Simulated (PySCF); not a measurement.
# C6H10OSi at 3 levels of theory: results, times and hardware

C6H10OSi (SMILES COC[SiH]1C=CC=C1) has 18 atoms, and is taken here as neutral and with spin multiplicity 1. An NMR calculation at the PBE0/pcSseg-1 level (193 basis functions) needed 41 s in PySCF, on 1 thread of an Arm Neoverse V1.

Neighbour distances include: Si–C 1.89 to 1.91 Å, C–O 1.40 to 1.41 Å, C–C 1.34 to 1.46 Å, Si–H 1.46 Å. NMR calculations, computed with PySCF 2.14.0 (with in-house routines). Settings: density fitting. Hardware for each run: 1 thread of an Arm Neoverse V1.
- B97-2 (6-31G, 96 functions; continuum solvent, chloroform): 13 s; mean C shielding 91.9 ppm, mean H shielding 28.07 ppm, HOMO–LUMO gap 5.04 eV
- PBE0 (pcSseg-1, 193 functions; also field gradients and fields on a grid): 41 s; mean C shielding 67.6 ppm, mean H shielding 26.81 ppm, HOMO–LUMO gap 5.17 eV
- ωB97X (pcSseg-1, 193 functions; continuum solvent, acetone): 43 s; mean C shielding 70.0 ppm, mean H shielding 26.78 ppm, HOMO–LUMO gap 9.60 eV

No ratio to B97-2/6-31G is drawn for PBE0/pcSseg-1 or ωB97X/pcSseg-1, since the runs differ in settings.

Times are wall-clock times, each measured once on a host shared with other jobs, which makes it rough. Results belong to these settings; their convergence is not shown here.
